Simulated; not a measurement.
The cost of calculations on GaNHF2

GaNHF2 has 5 atoms, and is taken here as neutral and with spin multiplicity 2. A run at the CCSD(T)/def2-SVP level (79 basis functions) took 23 s, on 1 thread of an Arm Neoverse V2. Every run below took under a minute.

Neighbour distances: Ga–F 1.74 Å, Ga–N 1.85 Å, N–H 1.03 Å. Single points, run with an electronic-structure code. Settings: def2-SVP (79 functions); unrestricted. Each run used 1 thread of an Arm Neoverse V2.

Method     Energy (hartree)  Correlation energy (hartree)  Wall time  Notes
BLYP       −2179.50289       –                             3.3 s
PBE        −2178.91785       –                             2.6 s
r²SCAN     −2179.34638       –                             8.7 s
HF         −2176.75038       –                             2.4 s
B3LYP      −2179.50859       –                             4.2 s
CAM-B3LYP  −2179.51124       –                             5.1 s
PBE0-D4    −2178.95960       –                             4.5 s
B2PLYP     −2178.89974       –                             5.7 s      12 frozen orbitals
MP2        −2177.46306       −0.71268                      2.0 s      12 frozen orbitals
RPA@PBE    −2177.73895       −1.05267                      4.2 s      12 frozen orbitals
CCSD(T)    −2177.48364       −0.73326                      23 s       12 frozen orbitals

No ratio to PBE is drawn for the higher levels, because of different settings or searches for a lower state. MP2 gives 97 % of the correlation energy of CCSD(T).

The CCSD(T) run was launched with:
    dft run run.yaml --threads 1 --pin off --max-ram 3480MiB --events-out events.jsonl --progress --plain --runs-dir runs

Each time is the wall time of a single run on a host shared with other jobs, which makes it rough. The times of the program are those of a development build of December 2026. Unless noted, its times include a search for a lower state from other starts. Results belong to these settings; their convergence is not shown here.
